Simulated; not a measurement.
# How long does PBE0 take for CrS4?

CrS4 has 5 atoms, and is taken here with a charge of −2 and with spin multiplicity 3, which need not be its ground state. A run at the PBE0-D4/def2-TZVPD level (232 basis functions) took 1.8 min, on 4 threads of an Arm Neoverse V2. Every run below took under five minutes.

Neighbour distances: Cr–S 2.10 Å. Single points, computed with an electronic-structure code. Settings: def2-TZVPD (232 functions); unrestricted; no search from other starts. Hardware for each run: 4 threads of an Arm Neoverse V2.

| Method | Energy (hartree) | Wall time | Notes |
| --- | --- | --- | --- |
| PBE-D4 | −2636.56254 | 15 s | started from an earlier run |
| r²SCAN-D4 | −2637.30571 | 57 s | started from an earlier run |
| PBE0-D4 | −2636.61678 | 1.8 min |  |

No ratio to PBE-D4 is drawn for r²SCAN-D4 or PBE0-D4, because of different settings or a start from an earlier run. The highest filled level lies above zero in at least one run, where the extra charge is then held only by the finite basis.

The PBE0-D4 run was launched with `dft run in.yaml --threads 4 --pin off --events-out ev --progress --plain --max-ram 3916MiB`.

Each time is the wall time of a single run on a shared host, where other jobs can slow it. The program was a development build of December 2026, and later builds may differ in speed. The results hold for the settings shown, and need not be converged.
